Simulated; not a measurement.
# The cost of calculations on C2H6ClO

C2H6ClO (SMILES COC.[Cl-]) has 10 atoms, and is taken here with a charge of −1 and with spin multiplicity 1. A run at the CCSD(T)/def2-TZVPPD level (267 basis functions) finished in 2.8 min, on 4 threads of an Arm Neoverse V1. Every run below took under five minutes.

Neighbour distances: C–O 1.41 Å, C–H 1.09 to 1.10 Å. No bond of normal length joins Cl and C2H6O, which come within 2.66 Å. Single points, run with an electronic-structure code. Each one ran with 4 threads of an Arm Neoverse V1.

| Method | Basis | Energy (hartree) | Correlation energy (hartree) | HOMO–LUMO gap (eV) | Wall time | Notes |
| --- | --- | --- | --- | --- | --- | --- |
| PBE-D4 | def2-TZVPPD (267 functions) | −615.00308 | – | – | 2.2 s |  |
| revPBE-D4 | def2-TZVPPD (267 functions) | −615.26666 | – | – | 2.3 s |  |
| B97M-V | def2-TZVPPD (267 functions) | −615.23866 | – | – | 9.0 s |  |
| r²SCAN-D4 | def2-TZVPPD (267 functions) | −615.26074 | – | – | 4.0 s |  |
| HF | STO-3G (30 functions) | −606.62599 | – | – | 0.10 s |  |
| B3LYP-D4 | def2-TZVPPD (267 functions) | −615.41913 | – | – | 2.9 s |  |
| PBE0-D4 | def2-TZVPPD (267 functions) | −615.05201 | – | 4.97 | 3.0 s |  |
| ωB97M-V | def2-TZVPPD (267 functions) | −615.28285 | – | – | 8.5 s |  |
| B2PLYP | def2-TZVPPD (267 functions) | −615.12609 | – | – | 6.0 s | 8 frozen orbitals |
| MP2 | def2-QZVPPD (469 functions) | −614.59301 | −0.86946 | – | 24 s | 8 frozen orbitals |
| CCSD(T) | def2-TZVPPD (267 functions) | −614.59178 | −0.88713 | – | 2.8 min | 8 frozen orbitals |

At the same numerical settings on the same kind of machine, ωB97M-V/def2-TZVPPD took about 3.9 times as long as PBE-D4/def2-TZVPPD, B2PLYP/def2-TZVPPD about 2.8 times and CCSD(T)/def2-TZVPPD about 79 times. No ratio to PBE-D4/def2-TZVPPD is drawn for MP2/def2-QZVPPD, since the runs differ in settings.

The CCSD(T)/def2-TZVPPD run was launched with `dft run in.yaml --threads 4 --pin off --events-out ev --progress --plain --max-ram 9574MiB`.

Each time is the wall time of a single run on a host shared with other jobs, which makes it rough. The times of the program are those of a development build of December 2026. Unless noted, its times include a search for a lower state from other starts. Results belong to these settings; their convergence is not shown here.
